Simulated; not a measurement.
# What HF and r²SCAN cost for AlGeSbH3F

AlGeSbH3F has 7 atoms, and is taken here as neutral and with spin multiplicity 1. A run at the r²SCAN-D4/def2-SVP level (105 basis functions) finished in 1.5 s, on 2 threads of an Intel Xeon Platinum 8375C (Ice Lake).

Neighbour distances include: Ge–Sb 2.67 Å, Al–Sb 2.73 Å, Al–Ge 2.98 Å, Ge–F 1.85 Å. Single points, computed with an electronic-structure code. Each run used 2 threads of an Intel Xeon Platinum 8375C (Ice Lake).
- r²SCAN-D4 (def2-SVP, 105 functions; no search from other starts; core potential): 1.5 s; energy −2660.91254 hartree, HOMO–LUMO gap 0.80 eV
- HF (STO-3G, 62 functions): 0.69 s; energy −8641.80770 hartree

No cost ratio is given, since the runs differ in settings.

The r²SCAN-D4/def2-SVP run was launched with `dft run input.yaml --threads 2 --pin off --max-ram 4350MiB --events-out events.jsonl --progress --plain --runs-dir runs`.

Times are wall-clock times, each measured once on a shared host, where other jobs can slow it. The program was a development build of December 2026, and later builds may differ in speed. Unless noted, its times include a search for a lower state from other starts. The results hold for the settings shown, and need not be converged.
